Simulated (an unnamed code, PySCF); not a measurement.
# What PBE and B3LYP cost for C4H5F

C4H5F (SMILES FC=C1CC1) has 10 atoms, and is taken here as neutral and with spin multiplicity 1. An NMR calculation at the B3LYP/pcSseg-2 level (250 basis functions) needed 20 s in PySCF, on 1 thread of an Arm Neoverse V1.

Neighbour distances: C–F 1.33 Å, C–C 1.32 to 1.52 Å, C–H 1.09 to 1.10 Å. NMR calculations, run with PySCF 2.14.0 (with in-house routines). Settings: pcSseg-2 (250 functions); density fitting.
- OPBE: 29 s on 1 thread of an Arm Neoverse V1; mean C shielding 118.1 ppm, mean H shielding 28.67 ppm, HOMO–LUMO gap 5.19 eV
- PBE: 29 s on 1 thread of an Arm Neoverse V1; mean C shielding 111.4 ppm, mean H shielding 28.65 ppm, HOMO–LUMO gap 5.16 eV
- B3LYP: 20 s on 1 thread of an Arm Neoverse V1; mean C shielding 111.3 ppm, mean H shielding 28.90 ppm, HOMO–LUMO gap 6.87 eV
- PBE0: 22 s on 1 thread of an Arm Neoverse V2; mean C shielding 116.4 ppm, mean H shielding 28.78 ppm, HOMO–LUMO gap 7.33 eV

At the same numerical settings on the same kind of machine, B3LYP took about 0.67 times as long as PBE. A ratio under one can come from fewer iterations or a quieter host. No ratio to PBE is drawn for PBE0, since the runs differ in hardware.

Another geometry was used too. Neighbour distances: C–F 1.35 Å, C–C 1.30 to 1.51 Å, C–H 1.08 Å. Single point, run with the unnamed code. Settings: def2-SVP (95 functions); no search from other starts. r²SCAN-D4 result: energy −254.86640 hartree.

The r²SCAN-D4/def2-SVP run was launched with `dft run input.yaml --threads 2 --pin off --max-ram 4350MiB --events-out events.jsonl --progress --plain --runs-dir runs`.

Times are wall-clock times, each measured once on a shared host, where other jobs can slow it. Results belong to these settings; their convergence is not shown here.
